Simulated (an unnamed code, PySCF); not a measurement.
# C8H22SSn: results and run times by method

C8H22SSn has 32 atoms, and is taken here as neutral and with spin multiplicity 1. A run at the CCSD(T)/def2-TZVP level (450 basis functions) needed 51 s in the unnamed code, on one NVIDIA H100 GPU and 4 threads of an AMD EPYC 7R13 (Zen 3).

Neighbour distances: Sn–C 2.17 to 2.18 Å, C–C 1.52 Å, S–H 1.35 Å, C–H 1.10 Å. No bond of normal length joins C8H20Sn and H2S, which come within 2.62 Å. Single points, run with the unnamed code. Settings: core potential. Hardware for each run: one NVIDIA H100 GPU and 4 threads of an AMD EPYC 7R13 (Zen 3).

| Method | Basis | Energy (hartree) | Dipole (D) | Wall time | Notes |
| --- | --- | --- | --- | --- | --- |
| LDA | def2-TZVPP | −925.93177 | 0.64 | 3.1 s | also forces |
| PBE-D4 | def2-TZVPP | −930.09246 | 0.58 | 3.3 s | also forces |
| B97M-V | def2-TZVPP | −930.61901 | 0.56 | 5.8 s | also forces |
| r²SCAN-D4 | def2-TZVPP | −930.56380 | 0.61 | 4.0 s | also forces |
| B3LYP-D4 | def2-TZVPP | −930.86829 | 0.55 | 3.4 s | also forces |
| PBE0-D4 | def2-TZVPP | −930.19921 | 0.59 | 4.0 s | also forces |
| ωB97M-V | def2-TZVPP | −930.43322 | 0.55 | 5.9 s | also forces |
| B2PLYP | def2-TZVPP | −930.05261 | – | 4.0 s |  |
| MP2 | def2-TZVPP | −928.70708 | – | 3.5 s |  |
| CCSD(T) | def2-TZVP (450 functions) | −928.83192 | – | 51 s |  |

No ratio to PBE-D4/def2-TZVPP is drawn for the higher levels, because of different settings or a GPU on a shared host.

Neighbour distances: Sn–C 2.17 to 2.18 Å, C–C 1.52 Å, S–H 1.35 Å, C–H 1.10 Å. No bond of normal length joins C8H20Sn and H2S, which come within 2.62 Å. Single points, computed with PySCF 2.14.0. Settings: density fitting; core potential. Hardware for each run: 8 threads of an Intel Xeon 6975P-C (Granite Rapids).

| Method | Basis | Energy (hartree) | Correlation energy (hartree) | HOMO–LUMO gap (eV) | Dipole (D) | Notes |
| --- | --- | --- | --- | --- | --- | --- |
| PBE-D4 | def2-TZVPP (648 functions) | −930.09275 | – | 5.02 | 0.58 |  |
| r²SCAN-D4 | def2-TZVPP (648 functions) | −930.56401 | – | 5.55 | 0.61 |  |
| B3LYP-D4 | def2-TZVPP (648 functions) | −930.86853 | – | 6.60 | 0.55 |  |
| B2PLYP | def2-TZVPP (648 functions) | −930.05258 | – | – | – | 17 frozen orbitals |
| MP2 | def2-TZVPP (648 functions) | −928.70659 | −1.96969 | – | – | 17 frozen orbitals |
| CCSD(T) | def2-SVP (266 functions) | −927.88102 | −1.63393 | – | – | 17 frozen orbitals |

The CCSD(T)/def2-SVP run was launched with `python input.py`.

Times are wall-clock times, each measured once on a shared host, where other jobs can slow it. Other jobs may have used the GPU too. The unnamed code was a development build of December 2026, and later builds may differ in speed. Unless noted, its times include a search for a lower state from other starts. Results belong to these settings; their convergence is not shown here.
